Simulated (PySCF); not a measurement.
# C2H8GeSi2: results and run times by method

C2H8GeSi2 (SMILES [SiH3][SiH]1C=[CH][GeH2]1) has 13 atoms, and is taken here as neutral and with spin multiplicity 1. An NMR calculation at the B3LYP/pcSseg-1 level (163 basis functions) finished in 19 s in PySCF, on 1 thread of an Arm Neoverse V1. Every run below took under a minute.

Neighbour distances include: Ge–Si 2.39 Å, Ge–C 1.97 Å, Si–Si 2.34 Å, Si–C 1.89 Å. NMR calculations, run with PySCF 2.14.0 (with in-house routines). Settings: pcSseg-1 (163 functions); density fitting.

| Method | Mean C shielding (ppm) | Mean H shielding (ppm) | HOMO–LUMO gap (eV) | Wall time | Hardware |
| --- | --- | --- | --- | --- | --- |
| B97-D | 17.6 | 26.39 | 4.80 | 26 s | 1 thread, Arm Neoverse V1 |
| PBE | 12.5 | 26.06 | 4.72 | 27 s | 1 thread, Arm Neoverse V1 |
| B3LYP | 9.7 | 26.41 | 6.33 | 19 s | 1 thread, Arm Neoverse V1 |
| PBE0 | 15.3 | 26.22 | 6.72 | 28 s | 1 thread, Arm Neoverse N1 |

On like hardware and at like settings, B3LYP took about 0.71 times as long as PBE. A ratio under one can come from fewer iterations or a quieter host. No ratio to PBE is drawn for PBE0, since the runs differ in hardware.

Each time is the wall time of a single run on a host shared with other jobs, which makes it rough. The results hold for the settings shown, and need not be converged.
